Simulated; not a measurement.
# What PBE and HSE06 cost for Cd32Te13Se19

The system is a periodic cell of composition Cd32Te13Se19. A run at the HSE06 level (64 atoms, 1×1×1 k mesh) needed 67 s, on one NVIDIA GB300 GPU and 32 threads of an Arm Neoverse V2.

Cell: 64 atoms, space group P1, edges of 12.493 Å, angles of 90°, 30.47 Å³ per atom. Single points with forces, populations and analysis of states, computed with an electronic-structure code. Settings: a 1×1×1 k mesh; no spin polarisation. Hardware for each run: one NVIDIA GB300 GPU and 32 threads of an Arm Neoverse V2.
- PBE (plane waves to 420 eV with PAW): 4.9 s; gap 0.49 eV, largest force 0.064 eV/Å
- r²SCAN (plane waves to 500 eV with PAW): 6.9 s; gap 0.96 eV, largest force 0.067 eV/Å
- HSE06 (plane waves to 420 eV with PAW): 67 s; gap 1.39 eV, largest force 0.055 eV/Å

No ratio to PBE is drawn for r²SCAN or HSE06, because of different settings or a GPU on a shared host. From PBE to HSE06 the gap goes from 0.49 to 1.39 eV.

The HSE06 run was launched with `dft run in.yaml --threads 32 --pin off --max-ram 171000MiB --runs-dir r --events-out ev --progress --plain --backend cuda --devices 0,`.

Times are wall-clock times, each measured once on a shared host, where other jobs can slow it. Other jobs may have used the GPU too. The program was a development build of December 2026, and later builds may differ in speed. Gaps are read on the k mesh, which can miss the band edges. The results hold for the settings shown, and need not be converged.
